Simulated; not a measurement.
# Mg3O2 at 3 levels of theory: results, times and hardware

Mg3O2 has 5 atoms, and is taken here as neutral and with spin multiplicity 1. A run at the PBE0-D4/def2-TZVP level (158 basis functions) finished in 1.7 s, on 4 threads of an Arm Neoverse V2, building on an earlier run. Every run below took under ten seconds.

Neighbour distances: Mg–Mg 2.58 Å, Mg–O 1.87 to 1.98 Å. Single points, run with an electronic-structure code. Settings: def2-TZVP (158 functions); no search from other starts; started from an earlier run. Each run used 4 threads of an Arm Neoverse V2.
- PBE-D4: 1.2 s; energy −750.33583 hartree, HOMO–LUMO gap 0.67 eV
- r²SCAN-D4: 2.6 s; energy −750.70001 hartree, HOMO–LUMO gap 0.79 eV
- PBE0-D4: 1.7 s; energy −750.36598 hartree, HOMO–LUMO gap 1.60 eV

No ratio to PBE-D4 is drawn for r²SCAN-D4 or PBE0-D4, because of a start from an earlier run.

The PBE0-D4 run was launched with `dft run in.yaml --threads 4 --pin off --events-out ev --progress --plain --max-ram 3916MiB`.

Times are wall-clock times, each measured once on a shared host, where other jobs can slow it. The times of the program are those of a development build of December 2026. Results belong to these settings; their convergence is not shown here.
